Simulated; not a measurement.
# What r²SCAN and CCSD(T) cost for C5H6BF

C5H6BF (SMILES BC1=CC(F)=CC1) has 13 atoms, and is taken here as neutral and with spin multiplicity 1. A run at the CCSD(T)/def2-SVP level (128 basis functions) took 26 s, on 2 threads of an Intel Xeon at 2.7 GHz. Every run below took under a minute.

Neighbour distances include: C–F 1.34 Å, C–C 1.37 to 1.52 Å, B–C 1.53 Å, C–H 1.10 to 1.12 Å. Single points, run with an electronic-structure code. Hardware for each run: 2 threads of an Intel Xeon at 2.7 GHz.

| Method | Basis | Energy (hartree) | Correlation energy (hartree) | Wall time | Notes |
| --- | --- | --- | --- | --- | --- |
| MP2 | def2-TZVPP (301 functions) | −318.15946 | −1.13869 | 22 s | 7 frozen orbitals |
| CCSD(T) | def2-SVP (128 functions) | −317.66440 | −1.00592 | 26 s | 7 frozen orbitals |

No cost ratio is given, since the runs differ in settings.

Another geometry was used too. Neighbour distances include: C–F 1.34 Å, C–C 1.35 to 1.51 Å, B–C 1.53 Å, C–H 1.07 to 1.09 Å. Single point, run with an electronic-structure code. Settings: def2-SVP (128 functions); no search from other starts. r²SCAN-D4 took 2.2 s on 2 threads of an Intel Xeon at 2.7 GHz. Result: energy −318.36318 hartree, HOMO–LUMO gap 3.27 eV.

The CCSD(T)/def2-SVP run was launched with `dft run input.yaml --threads 2 --pin off --max-ram 5220MiB --events-out events.jsonl --progress --plain --runs-dir runs`.

Times are wall-clock times, each measured once on a host shared with other jobs, which makes it rough. The program was a development build of December 2026, and later builds may differ in speed. Unless noted, its times include a search for a lower state from other starts. Results belong to these settings; their convergence is not shown here.
